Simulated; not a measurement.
# What PBE and CCSD(T) cost for C2H5Sn

C2H5Sn (SMILES C=[C+][SnH3]) has 8 atoms, and is taken here with a charge of +1 and with spin multiplicity 1. A run at the CCSD(T)/def2-TZVPP level (182 basis functions) finished in 62 s, on 2 threads of an Arm Neoverse V2. Every run below took under five minutes.

Neighbour distances: Sn–C 2.22 Å, C–C 1.27 Å, Sn–H 1.68 to 1.69 Å, C–H 1.10 Å. Single points, computed with an electronic-structure code. Settings: def2-TZVPP (182 functions); core potential. Each run used 2 threads of an Arm Neoverse V2.
- PBE-D4: 1.9 s; energy −293.02511 hartree
- r²SCAN-D4: 3.8 s; energy −293.16728 hartree
- B3LYP-D4: 2.3 s; energy −293.22705 hartree
- PBE0-D4: 2.5 s; energy −293.04282 hartree, HOMO–LUMO gap 4.96 eV
- ωB97M-V: 8.0 s; energy −293.04530 hartree
- CCSD(T) (6 frozen orbitals): 62 s; energy −292.32142 hartree, correlation energy −0.66251 hartree

With matching settings and hardware, r²SCAN-D4 took about 2.0 times as long as PBE-D4, ωB97M-V about 4.2 times and CCSD(T) about 33 times.

The CCSD(T) run was launched with `dft run in.yaml --threads 2 --pin off --events-out ev --progress --plain --max-ram 4352MiB`.

Times are wall-clock times, each measured once on a shared host, where other jobs can slow it. The times of the program are those of a development build of December 2026. Unless noted, its times include a search for a lower state from other starts. Results belong to these settings; their convergence is not shown here.
